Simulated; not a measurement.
# CrPb12 at 5 levels of theory: results, times and hardware

CrPb12 has 13 atoms, and is taken here as neutral and with spin multiplicity 1. A run at the RPA@PBE/def2-SVP level (343 basis functions) needed 26 s, on one NVIDIA H100 GPU and 2 threads of an AMD EPYC 7R13 (Zen 3), building on an earlier run. Every run below took under a minute.

Neighbour distances: Pb–Pb 3.03 to 3.65 Å, Cr–Pb 2.70 to 3.40 Å. Single points, computed with an electronic-structure code. Settings: no search from other starts; core potential; started from an earlier run. Hardware for each run: one NVIDIA H100 GPU and 2 threads of an AMD EPYC 7R13 (Zen 3).

| Method | Basis | Energy (hartree) | Correlation energy (hartree) | HOMO–LUMO gap (eV) | Wall time | Notes |
| --- | --- | --- | --- | --- | --- | --- |
| PBE-D4 | def2-SVP (343 functions) | −3359.56292 | – | 0.22 | 3.6 s |  |
| r²SCAN-D4 | def2-TZVP (645 functions) | −3360.58283 | – | 0.57 | 7.5 s | density fitting |
| PBE0-D4 | def2-SVP (343 functions) | −3359.11207 | – | 1.68 | 8.0 s |  |
| MP2 | def2-SVP (343 functions) | −3347.07643 | −1.75632 | – | 20 s | 53 frozen orbitals |
| RPA@PBE | def2-SVP (343 functions) | −3347.68070 | −2.76170 | – | 26 s | 53 frozen orbitals |

No ratio to PBE-D4/def2-SVP is drawn for the higher levels, because of different settings or a start from an earlier run.

The RPA@PBE/def2-SVP run was launched with `dft run in.yaml --threads 2 --pin off --events-out ev --progress --plain --max-ram 22528MiB --backend cuda --devices 0, --max-vram 18GiB`.

Times are wall-clock times, each measured once on a shared host, where other jobs can slow it. Other jobs may have used the GPU too. The times of the program are those of a development build of December 2026. Results belong to these settings; their convergence is not shown here.
